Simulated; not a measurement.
# BaSrBr4 at 2 levels of theory: results, times and hardware

The system is a crystal of composition BaSrBr4. A relaxation of cell and atoms at the r²SCAN+rVV10 level (6 atoms, 4×4×6 k mesh) needed 95 s, on 2 threads of an Arm Neoverse V2.

Starting cell: 6 atoms, space group Cmmm, edges of 7.186, 7.186 and 4.780 Å, angles of 90°, 90° and 90.1°, 41.14 Å³ per atom. Relaxation of cell and atoms, computed with an electronic-structure code. Further output: fields on a grid. Settings: plane waves to 500 eV with PAW; a 4×4×6 k mesh; no spin polarisation. r²SCAN+rVV10 took 95 s on 2 threads of an Arm Neoverse V2. Result: relaxed volume 41.78 Å³/atom, gap 5.00 eV.

Starting cell: 6 atoms, space group P1, edges of 7.139, 7.173 and 4.814 Å, angles of 91°, 88.5° and 90.3°, 41.06 Å³ per atom. Relaxation of cell and atoms, computed with an electronic-structure code. Settings: plane waves to 420 eV with PAW; a 4×4×4 k mesh; no spin polarisation. PBEsol took 4.2 min on 2 threads of an Arm Neoverse V2. Result: relaxed volume 34.49 Å³/atom, gap 4.12 eV.

The r²SCAN+rVV10 run was launched with `dft run input.yaml --threads 2 --pin off --max-ram 2211MiB --backend cpu --events-out ev --progress --plain --runs-dir out`.

Times are wall-clock times, each measured once on a host shared with other jobs, which makes it rough. The times of the program are those of a development build of December 2026. Gaps are read on the k mesh, which can miss the band edges. Results belong to these settings; their convergence is not shown here.
